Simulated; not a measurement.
# CH5BCl2Si at 4 levels of theory: results, times and hardware

CH5BCl2Si (SMILES ClBC[SiH2]Cl) has 10 atoms, and is taken here as neutral and with spin multiplicity 1. A run at the CCSD(T)/def2-SVP level (107 basis functions) took 4.2 s, on 2 threads of an Intel Xeon 6975P-C (Granite Rapids). Every run below took under ten seconds.

Neighbour distances include: Si–Cl 2.07 Å, B–Cl 1.76 Å, Si–C 1.88 Å, B–C 1.55 Å. Single points, computed with an electronic-structure code. Each run used 2 threads of an Intel Xeon 6975P-C (Granite Rapids).
- PBE0 (def2-TZVPD, 254 functions; also forces): 6.0 s; energy −1275.50378 hartree, HOMO–LUMO gap 6.99 eV, dipole 2.04 D
- MP2 (def2-TZVPP, 258 functions; 17 frozen orbitals): 4.2 s; energy −1274.33379 hartree, correlation energy −0.77284 hartree
- CCSD(T) (def2-SVP, 107 functions; 17 frozen orbitals): 4.2 s; energy −1273.73846 hartree, correlation energy −0.66625 hartree

No ratio to PBE0/def2-TZVPD is drawn for MP2/def2-TZVPP or CCSD(T)/def2-SVP, since the runs differ in settings.

Another geometry was used too. Neighbour distances include: Si–Cl 2.01 Å, B–Cl 1.70 Å, Si–C 1.92 Å, B–C 1.56 Å. Single point, run with an electronic-structure code. Settings: def2-SVP (107 functions); no search from other starts. r²SCAN-D4 took 0.98 s on 2 threads of an Intel Xeon 6975P-C (Granite Rapids). Result: energy −1275.39531 hartree, HOMO–LUMO gap 5.44 eV.

The CCSD(T)/def2-SVP run was launched with `dft run input.yaml --threads 2 --pin off --max-ram 4350MiB --events-out events.jsonl --progress --plain --runs-dir runs`.

Times are wall-clock times, each measured once on a shared host, where other jobs can slow it. The times of the program are those of a development build of December 2026. Unless noted, its times include a search for a lower state from other starts. The results hold for the settings shown, and need not be converged.
